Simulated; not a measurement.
# The cost of calculations on AlNH4ClF

AlNH4ClF has 8 atoms, and is taken here as neutral and with spin multiplicity 1. A geometry optimisation at the B3LYP/def2-SVP level (84 basis functions) needed 27 s, on 2 threads of an Intel Xeon Platinum 8488C (Sapphire Rapids). Every run below took under a minute.

Neighbour distances at the start include: Al–Cl 2.19 Å, Al–F 1.66 Å, Al–N 1.75 Å, N–H 1.01 to 1.02 Å. No bond of normal length joins AlNH2ClF and H2, which come within 2.49 Å. Geometry optimisation, computed with an electronic-structure code. Settings: def2-SVP (84 functions). B3LYP took 27 s on 2 threads of an Intel Xeon Platinum 8488C (Sapphire Rapids). Result: energy −859.48103 hartree, dipole 2.58 D.

Neighbour distances at the start include: Al–Cl 2.09 Å, Al–F 1.68 Å, Al–N 1.75 Å, N–H 1.01 to 1.02 Å. No bond of normal length joins AlNH2ClF and H2, which come within 2.13 Å. Geometry optimisation, computed with an electronic-structure code. Settings: def2-SVP (84 functions). r²SCAN-D4 took 26 s on 2 threads of an Arm Neoverse V1. Result: energy −859.31932 hartree, dipole 2.71 D.

The B3LYP run was launched with `dft run input.yaml --threads 2 --pin off --max-ram 3072MiB --backend cpu --events-out ev --progress --plain --runs-dir out`.

Each time is the wall time of a single run on a host shared with other jobs, which makes it rough. The program was a development build of December 2026, and later builds may differ in speed. Unless noted, its times include a search for a lower state from other starts. The results hold for the settings shown, and need not be converged.
